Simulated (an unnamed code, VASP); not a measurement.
# KZnCl3 at 2 levels of theory: results, times and hardware

The system is a crystal of composition KZnCl3. A relaxation of cell and atoms at the r²SCAN+rVV10 level (5 atoms, 8×8×8 k mesh) finished in 2.7 min in the unnamed code, on 2 threads of an Arm Neoverse V2.

Starting cell: 5 atoms, space group R3m, edges of 9.419 Å, angles of 23.5°, 23.31 Å³ per atom. Relaxation of cell and atoms, computed with the unnamed code. Settings: plane waves to 500 eV with PAW; an 8×8×8 k mesh; no spin polarisation. r²SCAN+rVV10 took 2.7 min on 2 threads of an Arm Neoverse V2. Result: relaxed volume 23.33 Å³/atom, gap 1.56 eV.

The cell is the same as at the start above. Single point with forces and stress, computed with VASP 6.6.1. Settings: plane waves to 500 eV with PAW (Cl, K_sv, Zn); a 6×6×6 k mesh; no spin polarisation; PBEsol, with 1 MPI rank on an AMD EPYC (Zen 5). Result: gap 1.16 eV, pressure 0.1 GPa, largest force 0.028 eV/Å.

The r²SCAN+rVV10 run was launched with `dft run input.yaml --threads 2 --pin off --max-ram 2211MiB --backend cpu --events-out ev --progress --plain --runs-dir out`.

Times are wall-clock times, each measured once on a host shared with other jobs, which makes it rough. The times of the unnamed code are those of a development build of December 2026. Gaps are read on the k mesh, which can miss the band edges. Results belong to these settings; their convergence is not shown here.
